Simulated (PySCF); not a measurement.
# What BLYP and PBE0 cost for C5H10F2O

C5H10F2O (SMILES CCC(C)OC(F)F) has 18 atoms, and is taken here as neutral and with spin multiplicity 1. An NMR calculation at the PBE0/pcSseg-1 level (186 basis functions) needed 48 s in PySCF, on 1 thread of an AMD EPYC 7R43 (Zen 3). Every run below took under five minutes.

Neighbour distances: C–F 1.34 to 1.37 Å, C–O 1.33 to 1.44 Å, C–C 1.52 to 1.53 Å, C–H 1.09 to 1.11 Å. NMR calculations with field gradients, computed with PySCF 2.14.0 (with in-house routines). Settings: density fitting. Each one ran with 1 thread of an AMD EPYC 7R43 (Zen 3).

| Method | Basis | Mean C shielding (ppm) | Mean H shielding (ppm) | HOMO–LUMO gap (eV) | Wall time |
| --- | --- | --- | --- | --- | --- |
| BLYP | pcSseg-1 (186 functions) | 117.9 | 29.69 | 7.50 | 63 s |
| PBE0 | pcSseg-1 (186 functions) | 130.1 | 29.67 | 10.07 | 48 s |
| mPW1PW91 | 6-31G* (132 functions) | 142.6 | 30.34 | 11.14 | 26 s |

No ratio to BLYP/pcSseg-1 is drawn for PBE0/pcSseg-1 or mPW1PW91/6-31G*, since the runs differ in settings.

Times are wall-clock times, each measured once on a host shared with other jobs, which makes it rough. Results belong to these settings; their convergence is not shown here.
